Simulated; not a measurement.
# What LDA and CCSD(T) cost for CH6AlGa

CH6AlGa (SMILES [AlH2][CH2][GaH2]) has 9 atoms, and is taken here as neutral and with spin multiplicity 1. A run at the CCSD(T)/def2-TZVPP level (205 basis functions) needed 35 s, on 2 threads of an Intel Xeon Platinum 8581C (Emerald Rapids). Every run below took under a minute.

Neighbour distances include: Ga–C 1.96 Å, Al–C 1.94 Å, Ga–H 1.57 Å, Al–H 1.59 Å. Single points, computed with an electronic-structure code. Each run used 2 threads of an Intel Xeon Platinum 8581C (Emerald Rapids).

| Method | Basis | Energy (hartree) | Correlation energy (hartree) | HOMO–LUMO gap (eV) | Dipole (D) | Wall time | Notes |
| --- | --- | --- | --- | --- | --- | --- | --- |
| LDA | def2-TZVPP (205 functions) | −2204.48397 | – | 3.94 | – | 0.80 s |  |
| revPBE-D4 | def2-TZVPP (205 functions) | −2208.79803 | – | 4.11 | – | 1.2 s |  |
| B97M-V | def2-TZVPP (205 functions) | −2208.57421 | – | 4.43 | – | 4.9 s |  |
| r²SCAN-D4 | def2-TZVPP (205 functions) | −2208.92400 | – | 4.57 | 1.05 | 2.8 s | also forces |
| HSE06-D4 | def2-TZVPP (205 functions) | −2208.55983 | – | 5.20 | – | 2.1 s |  |
| PBE0-D4 | def2-TZVPP (205 functions) | −2208.57005 | – | 5.96 | – | 1.9 s |  |
| r²SCAN0-D4 | def2-TZVPP (205 functions) | −2208.89093 | – | 6.29 | – | 2.8 s |  |
| PBE-QIDH | def2-TZVPP (205 functions) | −2208.13551 | – | – | – | 3.2 s | 15 frozen orbitals |
| MP2 | def2-QZVPP (396 functions) | −2207.33437 | −0.76155 | – | – | 14 s | 15 frozen orbitals |
| RPA@PBE | def2-TZVPP (205 functions) | −2207.33566 | −0.86645 | – | – | 3.1 s | 15 frozen orbitals |
| CCSD(T) | def2-TZVPP (205 functions) | −2207.07226 | −0.54925 | – | – | 35 s | 15 frozen orbitals |

At the same numerical settings on the same kind of machine, PBE-QIDH/def2-TZVPP took about 2.6 times as long as revPBE-D4/def2-TZVPP, RPA@PBE/def2-TZVPP about 2.4 times and CCSD(T)/def2-TZVPP about 28 times. No ratio to revPBE-D4/def2-TZVPP is drawn for r²SCAN-D4/def2-TZVPP or MP2/def2-QZVPP, since the runs differ in settings.

The CCSD(T)/def2-TZVPP run was launched with `dft run in.yaml --threads 2 --pin off --events-out ev --progress --plain --max-ram 4352MiB`.

Times are wall-clock times, each measured once on a shared host, where other jobs can slow it. The program was a development build of December 2026, and later builds may differ in speed. Unless noted, its times include a search for a lower state from other starts. The results hold for the settings shown, and need not be converged.
